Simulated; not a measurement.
# Timings for C6H2I2OS: HF and r²SCAN

C6H2I2OS (SMILES Ic1cc(I)c2oscc1-2) has 12 atoms, and is taken here as neutral and with spin multiplicity 1. A run at the r²SCAN-D4/def2-SVP level (178 basis functions) took 2.5 s, on 8 threads of an Arm Neoverse V2. Every run below took under ten seconds.

Neighbour distances include: C–I 2.09 Å, S–O 1.65 Å, C–S 1.72 Å, C–O 1.35 Å. Single points, computed with an electronic-structure code. Each one ran with 8 threads of an Arm Neoverse V2.

| Method | Basis | Energy (hartree) | HOMO–LUMO gap (eV) | Wall time | Notes |
| --- | --- | --- | --- | --- | --- |
| r²SCAN-D4 | def2-SVP (178 functions) | −1298.26319 | 2.02 | 2.5 s | no search from other starts; core potential |
| HF | STO-3G (100 functions) | −14393.92560 | – | 0.89 s |  |

No cost ratio is given, since the runs differ in settings.

The r²SCAN-D4/def2-SVP run was launched with `dft run input.yaml --threads 8 --pin off --max-ram 13920MiB --events-out events.jsonl --progress --plain --runs-dir runs`.

Each time is the wall time of a single run on a shared host, where other jobs can slow it. The program was a development build of December 2026, and later builds may differ in speed. Unless noted, its times include a search for a lower state from other starts. The results hold for the settings shown, and need not be converged.
